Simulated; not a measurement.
CH7GaMgSi at 2 levels of theory: results, times and hardware

CH7GaMgSi has 11 atoms, and is taken here as neutral and with spin multiplicity 1. A run at the r²SCAN-D4/def2-SVP level (117 basis functions) took 2.8 s, on 2 threads of an Arm Neoverse V1. Every run below took under ten seconds.

Neighbour distances include: Ga–Si 2.47 Å, Mg–Ga 2.68 Å, Ga–C 2.16 Å, Si–H 1.54 Å. Single points, computed with an electronic-structure code. Each run used 2 threads of an Arm Neoverse V1.

Method     Basis                     Energy (hartree)  Wall time  Notes
r²SCAN-D4  def2-SVP (117 functions)  −2456.09216       2.8 s      no search from other starts
HF         STO-3G (48 functions)     −2424.85939       0.62 s

No cost ratio is given, since the runs differ in settings.

The r²SCAN-D4/def2-SVP run was launched with:
    dft run input.yaml --threads 2 --pin off --max-ram 4350MiB --events-out events.jsonl --progress --plain --runs-dir runs

Times are wall-clock times, each measured once on a shared host, where other jobs can slow it. The program was a development build of December 2026, and later builds may differ in speed. Unless noted, its times include a search for a lower state from other starts. The results hold for the settings shown, and need not be converged.
